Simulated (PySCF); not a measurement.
# How long does PBE0 take for C5H7ClO?

C5H7ClO (SMILES C=C(CCl)C(C)=O) has 14 atoms, and is taken here as neutral and with spin multiplicity 1. A TDDFT calculation at the PBE0/def2-SVPD level (206 basis functions) needed 27 s in PySCF, on 1 thread of an Intel Xeon Platinum 8375C (Ice Lake). Every run below took under a minute.

Neighbour distances: C–Cl 1.77 Å, C–O 1.21 Å, C–C 1.33 to 1.51 Å, C–H 1.07 to 1.09 Å. TDDFT calculations with polarisability, run with PySCF 2.14.0 (with in-house routines). Settings: def2-SVPD (206 functions); density fitting. Hardware for each run: 1 thread of an Intel Xeon Platinum 8375C (Ice Lake).

| Method | Lowest singlet excitation (eV) | HOMO–LUMO gap (eV) | Wall time | Notes |
| --- | --- | --- | --- | --- |
| HCTH407 | 3.39 | 3.22 | 35 s | 6 singlets |
| PBE0 | 3.81 | 5.78 | 27 s | 6 singlets and 2 triplets |

No ratio is drawn from the two times, since the runs differ in settings.

Each time is the wall time of a single run on a shared host, where other jobs can slow it. Results belong to these settings; their convergence is not shown here.
